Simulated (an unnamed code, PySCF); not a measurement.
# BGeSiH7 at 3 levels of theory: results, times and hardware

BGeSiH7 (SMILES [SiH3][BH][GeH3]) has 10 atoms, and is taken here as neutral and with spin multiplicity 1. An NMR calculation at the PBE0/pcSseg-2 level (240 basis functions) finished in PySCF, on 1 thread of an Arm Neoverse V2.

Neighbour distances include: B–Ge 2.00 Å, B–Si 1.96 Å, Ge–H 1.50 Å, Si–H 1.47 Å. Single points, computed with the unnamed code. Hardware for each run: 2 threads of an Intel Xeon 6975P-C (Granite Rapids).
- r²SCAN-D4 (def2-SVP, 99 functions; no search from other starts): 0.95 s; energy −2395.06066 hartree, HOMO–LUMO gap 3.65 eV
- HF (STO-3G, 39 functions): 0.14 s; energy −2365.79177 hartree

No cost ratio is given, since the runs differ in settings.

Another geometry was used too. Neighbour distances include: B–Ge 2.06 Å, B–Si 2.01 Å, Ge–H 1.54 to 1.55 Å, Si–H 1.50 Å. NMR calculation with field gradients, computed with PySCF 2.14.0 (with in-house routines). Settings: pcSseg-2 (240 functions); density fitting; PBE0. Result: mean H shielding 25.81 ppm, HOMO–LUMO gap 5.11 eV.

The r²SCAN-D4/def2-SVP run was launched with `dft run input.yaml --threads 2 --pin off --max-ram 4350MiB --events-out events.jsonl --progress --plain --runs-dir runs`.

Times are wall-clock times, each measured once on a host shared with other jobs, which makes it rough. The unnamed code was a development build of December 2026, and later builds may differ in speed. Unless noted, its times include a search for a lower state from other starts. Results belong to these settings; their convergence is not shown here.
